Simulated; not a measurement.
The cost of calculations on C2H2OS2

C2H2OS2 (SMILES O=CSC=S) has 7 atoms, and is taken here as neutral and with spin multiplicity 1. A run at the CCSD(T)/def2-TZVPP level (205 basis functions) took 98 s, on 2 threads of an Arm Neoverse V2. Every run below took under five minutes.

Neighbour distances: C–S 1.61 to 1.79 Å, C–O 1.19 Å, C–H 1.09 to 1.10 Å. Single points, computed with an electronic-structure code. Hardware for each run: 2 threads of an Arm Neoverse V2.

Method        Basis                       Energy (hartree)  Correlation energy (hartree)  HOMO–LUMO gap (eV)  Dipole (D)  Wall time  Notes
LDA           def2-TZVPP (205 functions)  −945.11289        –                             1.85                –           1.6 s
BLYP-D4       def2-TZVPP (205 functions)  −949.06863        –                             1.95                –           2.6 s
B97M-V        def2-TZVPP (205 functions)  −948.85950        –                             2.41                –           12 s
r²SCAN-D4     def2-TZVPP (205 functions)  −948.95120        –                             2.24                2.27        6.5 s      also forces
CAM-B3LYP-D4  def2-TZVPP (205 functions)  −949.03642        –                             6.49                –           4.4 s
HSE06-D4      def2-TZVPP (205 functions)  −948.61477        –                             3.26                –           4.0 s
PBE0-D4       def2-TZVPP (205 functions)  −948.63671        –                             4.04                –           3.8 s
PBE-QIDH      def2-TZVPP (205 functions)  −948.42892        –                             –                   –           7.5 s      13 frozen orbitals
MP2           def2-QZVPP (371 functions)  −947.85544        −0.95461                      –                   –           22 s       13 frozen orbitals
RPA@PBE       def2-TZVPP (205 functions)  −948.22013        −1.41801                      –                   –           6.0 s      13 frozen orbitals
CCSD(T)       def2-TZVPP (205 functions)  −947.83620        −0.96439                      –                   –           98 s       13 frozen orbitals

At the same numerical settings on the same kind of machine, PBE-QIDH/def2-TZVPP took about 4.8 times as long as LDA/def2-TZVPP, RPA@PBE/def2-TZVPP about 3.9 times and CCSD(T)/def2-TZVPP about 63 times. No ratio to LDA/def2-TZVPP is drawn for r²SCAN-D4/def2-TZVPP or MP2/def2-QZVPP, since the runs differ in settings.

The CCSD(T)/def2-TZVPP run was launched with:
    dft run in.yaml --threads 2 --pin off --events-out ev --progress --plain --max-ram 4352MiB

Each time is the wall time of a single run on a shared host, where other jobs can slow it. The program was a development build of December 2026, and later builds may differ in speed. Unless noted, its times include a search for a lower state from other starts. Results belong to these settings; their convergence is not shown here.
